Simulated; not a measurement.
The cost of calculations on C3H9AlF3N

C3H9AlF3N (SMILES [CH3][AlH-]([NH3+])[C](F)(F)CF) has 17 atoms, and is taken here as neutral and with spin multiplicity 1. A run at the r²SCAN-D4/def2-SVP level (161 basis functions) finished in 2.5 s, on 4 threads of an Arm Neoverse V1.

Neighbour distances include: Al–N 2.06 Å, Al–C 1.98 to 2.09 Å, C–F 1.38 to 1.41 Å, C–C 1.52 Å. Single points, computed with an electronic-structure code. Each one ran with 4 threads of an Arm Neoverse V1.

Method     Basis                     Energy (hartree)  Wall time  Notes
r²SCAN-D4  def2-SVP (161 functions)  −715.76855        2.5 s      no search from other starts
HF         STO-3G (53 functions)     −704.37158        0.24 s

No ratio is drawn from the two times, since the runs differ in settings.

The r²SCAN-D4/def2-SVP run was launched with:
    dft run input.yaml --threads 4 --pin off --max-ram 7830MiB --events-out events.jsonl --progress --plain --runs-dir runs

Times are wall-clock times, each measured once on a shared host, where other jobs can slow it. The times of the program are those of a development build of December 2026. Unless noted, its times include a search for a lower state from other starts. The results hold for the settings shown, and need not be converged.
